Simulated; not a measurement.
Timings for C4H8O3: r²SCAN, CCSD(T) and more

C4H8O3 (SMILES COC(C)OC=O) has 15 atoms, and is taken here as neutral and with spin multiplicity 1. A run at the CCSD(T)/def2-SVP level (138 basis functions) needed 28 s, on 4 threads of an Arm Neoverse V2.

Neighbour distances: C–O 1.20 to 1.47 Å, C–C 1.51 Å, C–H 1.10 to 1.11 Å. Single points, computed with an electronic-structure code. Hardware for each run: 4 threads of an Arm Neoverse V2.

Method   Basis                       Energy (hartree)  Correlation energy (hartree)  Wall time  Notes
MP2      def2-TZVPP (329 functions)  −382.24657        −1.37464                      7.2 s      7 frozen orbitals
CCSD(T)  def2-SVP (138 functions)    −381.61337        −1.18825                      28 s       7 frozen orbitals

No cost ratio is given, since the runs differ in settings.

Another geometry was used too. Neighbour distances: C–O 1.20 to 1.45 Å, C–C 1.52 Å, C–H 1.09 to 1.11 Å. Single point, computed with an electronic-structure code. Settings: def2-SVP (138 functions); no search from other starts. r²SCAN-D4 took 1.6 s on 4 threads of an Arm Neoverse V2. Result: energy −382.41548 hartree.

The CCSD(T)/def2-SVP run was launched with:
    dft run input.yaml --threads 4 --pin off --max-ram 7830MiB --events-out events.jsonl --progress --plain --runs-dir runs

Times are wall-clock times, each measured once on a shared host, where other jobs can slow it. The times of the program are those of a development build of December 2026. Unless noted, its times include a search for a lower state from other starts. The results hold for the settings shown, and need not be converged.
